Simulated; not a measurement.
# Timings for CH3AlF2Ga: HF and r²SCAN

CH3AlF2Ga has 8 atoms, and is taken here with a charge of +1 and with spin multiplicity 1. A run at the r²SCAN-D4/def2-SVP level (107 basis functions) finished in 1.9 s, on 2 threads of an Intel Xeon Platinum 8259CL (Cascade Lake).

Neighbour distances include: Al–F 1.62 Å, Al–C 2.04 Å, C–F 1.46 Å, Al–H 1.53 Å. No bond of normal length joins CH3AlF2 and Ga, which come within 2.32 Å. Single points, computed with an electronic-structure code. Each run used 2 threads of an Intel Xeon Platinum 8259CL (Cascade Lake).

| Method | Basis | Energy (hartree) | HOMO–LUMO gap (eV) | Wall time | Notes |
| --- | --- | --- | --- | --- | --- |
| r²SCAN-D4 | def2-SVP (107 functions) | −2406.03010 | 3.95 | 1.9 s | no search from other starts |
| HF | STO-3G (45 functions) | −2374.94802 | – | 3.3 s |  |

No cost ratio is given, since the runs differ in settings.

The r²SCAN-D4/def2-SVP run was launched with `dft run input.yaml --threads 2 --pin off --max-ram 4350MiB --events-out events.jsonl --progress --plain --runs-dir runs`.

Each time is the wall time of a single run on a host shared with other jobs, which makes it rough. The program was a development build of December 2026, and later builds may differ in speed. Unless noted, its times include a search for a lower state from other starts. Results belong to these settings; their convergence is not shown here.
